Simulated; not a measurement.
# C2H6GeSi at 8 levels of theory: results, times and hardware

C2H6GeSi has 10 atoms, and is taken here with a charge of +1 and with spin multiplicity 2. A run at the CCSD(T)/cc-pVDZ level (103 basis functions) finished in 6.1 min, on 1 thread of an Arm Neoverse V1. Every run below took under ten minutes.

Neighbour distances include: Ge–C 1.90 Å, Si–C 1.82 Å, C–C 1.21 Å, Ge–H 1.53 Å. Single points, computed with an electronic-structure code. Settings: cc-pVDZ (103 functions); unrestricted. Each run used 1 thread of an Arm Neoverse V1.

| Method | Energy (hartree) | Correlation energy (hartree) | Wall time | Notes |
| --- | --- | --- | --- | --- |
| PBE | −2445.26862 | – | 78 s |  |
| SVWN5 | −2440.76840 | – | 35 s |  |
| HF | −2443.10882 | – | 86 s |  |
| BHLYP | −2445.77736 | – | 4.4 min |  |
| CAM-B3LYP | −2445.91340 | – | 3.2 min |  |
| PBE0 | −2445.35752 | – | 5.3 min |  |
| MP2 | −2443.52347 | −0.41465 | 2.5 min | 16 frozen orbitals |
| CCSD(T) | −2443.60822 | −0.49940 | 6.1 min | 16 frozen orbitals |

No ratio to PBE is drawn for the higher levels, because of different settings or searches for a lower state. MP2 gives 83 % of the correlation energy of CCSD(T).

The CCSD(T) run was launched with `dft run in.yaml --threads 1 --pin off --max-ram 2610MiB --events-out events.jsonl --progress --plain --runs-dir runs`.

Each time is the wall time of a single run on a host shared with other jobs, which makes it rough. The times of the program are those of a development build of December 2026. Unless noted, its times include a search for a lower state from other starts. The results hold for the settings shown, and need not be converged.
